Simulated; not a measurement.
The cost of calculations on CFeO

CFeO has 3 atoms, and is taken here with a charge of −1 and with spin multiplicity 2. A run at the PBE0-D4/def2-SVPD level (77 basis functions) took 27 s, on 4 threads of an Intel Xeon at 2.5 GHz (Skylake/Cascade Lake). Every run below took under five minutes.

Neighbour distances: Fe–C 1.74 Å, C–O 1.19 Å. Single points, computed with an electronic-structure code. Settings: unrestricted. Hardware for each run: 4 threads of an Intel Xeon at 2.5 GHz (Skylake/Cascade Lake).

Method     Basis                     Energy (hartree)  Wall time  Notes
LDA        def2-TZVPPD               −1373.77105       22 s
PBE-D4     def2-TZVPPD               −1376.74471       36 s
r²SCAN-D4  def2-TZVPPD               −1377.00301       86 s
B3LYP-D4   def2-TZVPPD               −1377.10603       97 s
PBE0-D4    def2-SVPD (77 functions)  −1376.40498       27 s
ωB97M-V    def2-TZVPPD               −1376.94787       1.7 min
B2PLYP     def2-TZVPPD               −1376.80826       72 s       7 frozen orbitals

No ratio to PBE-D4/def2-TZVPPD is drawn for the higher levels, because of different settings or searches for a lower state. ⟨S²⟩ of the unrestricted determinant reaches 2.57, against 0.75 for a pure spin state.

The PBE0-D4/def2-SVPD run was launched with:
    dft run input.yaml --threads 4 --pin off --max-ram 10240MiB --backend cpu --events-out ev --progress --plain --runs-dir out

Each time is the wall time of a single run on a host shared with other jobs, which makes it rough. The program was a development build of December 2026, and later builds may differ in speed. Unless noted, its times include a search for a lower state from other starts. Results belong to these settings; their convergence is not shown here.
